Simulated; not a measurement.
# What HF and r²SCAN cost for C3H3NaZn

C3H3NaZn (SMILES [Na][Zn][C]1=CC1) has 8 atoms, and is taken here as neutral and with spin multiplicity 1. A run at the r²SCAN-D4/def2-SVP level (103 basis functions) took 3.9 s, on 2 threads of an Intel Xeon at 2.5 GHz (Skylake/Cascade Lake).

Neighbour distances: Na–Zn 2.58 Å, Zn–C 2.09 Å, C–C 1.31 to 1.54 Å, C–H 1.07 to 1.09 Å. Single points, computed with an electronic-structure code. Hardware for each run: 2 threads of an Intel Xeon at 2.5 GHz (Skylake/Cascade Lake).

| Method | Basis | Energy (hartree) | HOMO–LUMO gap (eV) | Wall time | Notes |
| --- | --- | --- | --- | --- | --- |
| r²SCAN-D4 | def2-SVP (103 functions) | −2057.18781 | 2.63 | 3.9 s | no search from other starts |
| HF | STO-3G (45 functions) | −2030.92636 | – | 5.1 s |  |

No ratio is drawn from the two times, since the runs differ in settings.

The r²SCAN-D4/def2-SVP run was launched with `dft run input.yaml --threads 2 --pin off --max-ram 4350MiB --events-out events.jsonl --progress --plain --runs-dir runs`.

Times are wall-clock times, each measured once on a shared host, where other jobs can slow it. The times of the program are those of a development build of December 2026. Unless noted, its times include a search for a lower state from other starts. The results hold for the settings shown, and need not be converged.
